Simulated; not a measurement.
# WB2N4: results and run times by method

The system is a crystal of composition WB2N4. A relaxation of cell and atoms at the r²SCAN+rVV10 level (7 atoms, 6×6×10 k mesh) took 41 s, on 4 threads of an Arm Neoverse V1.

Starting cell: 7 atoms, space group Cmmm, edges of 5.399, 5.399 and 2.492 Å, angles of 90°, 90° and 130.3°, 7.91 Å³ per atom. Relaxation of cell and atoms, run with an electronic-structure code. Settings: plane waves to 500 eV with PAW; a 6×6×10 k mesh; no spin polarisation. r²SCAN+rVV10 took 41 s on 4 threads of an Arm Neoverse V1. Result: relaxed volume 8.04 Å³/atom, no gap.

Starting cell: 7 atoms, space group P1, edges of 5.289, 5.324 and 2.472 Å, angles of 89.8°, 89.6° and 130.3°, 7.58 Å³ per atom. Relaxation of cell and atoms, run with an electronic-structure code. Settings: plane waves to 420 eV with PAW; a 4×4×8 k mesh; no spin polarisation. PBEsol took 91 s on 4 threads of an Arm Neoverse V1. Result: relaxed volume 8.25 Å³/atom, no gap.

The r²SCAN+rVV10 run was launched with `dft run input.yaml --threads 4 --pin off --max-ram 4608MiB --backend cpu --events-out ev --progress --plain --runs-dir out`.

Each time is the wall time of a single run on a host shared with other jobs, which makes it rough. The program was a development build of December 2026, and later builds may differ in speed. Results belong to these settings; their convergence is not shown here.
